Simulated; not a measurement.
# The cost of calculations on CH3FSiTe

CH3FSiTe has 7 atoms, and is taken here as neutral and with spin multiplicity 1. A run at the PBE0-D4/def2-SVP level (87 basis functions) took 8.4 s, on 1 thread of an Intel Xeon at 2.5 GHz (Skylake/Cascade Lake).

Neighbour distances include: Si–Te 2.45 Å, C–Te 2.26 Å, Si–C 1.87 Å, C–F 1.35 Å. No bond of normal length joins CH2FSiTe and H, which come within 1.95 Å. Single point with forces, run with an electronic-structure code. Settings: def2-SVP (87 functions); core potential. PBE0-D4 took 8.4 s on 1 thread of an Intel Xeon at 2.5 GHz (Skylake/Cascade Lake). Result: energy −696.73138 hartree, dipole 2.16 D.

Another geometry was used too. Neighbour distances include: Si–Te 2.44 Å, C–Te 2.23 Å, Si–C 1.85 Å, C–F 1.34 Å. No bond of normal length joins CH2FSiTe and H, which come within 1.84 Å. Single point with forces, run with an electronic-structure code. Settings: def2-TZVP (167 functions); core potential. HF took 9.8 s on 1 thread of an Arm Neoverse N1. Result: energy −694.98908 hartree, dipole 2.32 D.

The PBE0-D4/def2-SVP run was launched with `dft run input.yaml --threads 1 --pin off --max-ram 2560MiB --backend cpu --events-out ev --progress --plain --runs-dir out`.

Times are wall-clock times, each measured once on a shared host, where other jobs can slow it. The times of the program are those of a development build of December 2026. Unless noted, its times include a search for a lower state from other starts. Results belong to these settings; their convergence is not shown here.
